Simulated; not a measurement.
# CH4F2SnTe at 2 levels of theory: results, times and hardware

CH4F2SnTe has 9 atoms, and is taken here as neutral and with spin multiplicity 1. A run at the r²SCAN-D4/def2-SVP level (114 basis functions) took 2.5 s, on 2 threads of an Arm Neoverse V1.

Neighbour distances include: Te–F 2.07 Å, Sn–F 2.07 Å, C–Te 2.12 Å, Sn–C 2.34 Å. No bond of normal length joins CH2F2SnTe, H and H, which come within 0.81 Å. Single points, computed with an electronic-structure code. Each one ran with 2 threads of an Arm Neoverse V1.

| Method | Basis | Energy (hartree) | Wall time | Notes |
| --- | --- | --- | --- | --- |
| r²SCAN-D4 | def2-SVP (114 functions) | −722.37763 | 2.5 s | no search from other starts; core potential |
| HF | STO-3G (73 functions) | −12746.10004 | 1.3 s |  |

No cost ratio is given, since the runs differ in settings.

The r²SCAN-D4/def2-SVP run was launched with `dft run input.yaml --threads 2 --pin off --max-ram 4350MiB --events-out events.jsonl --progress --plain --runs-dir runs`.

Times are wall-clock times, each measured once on a host shared with other jobs, which makes it rough. The program was a development build of December 2026, and later builds may differ in speed. Unless noted, its times include a search for a lower state from other starts. The results hold for the settings shown, and need not be converged.
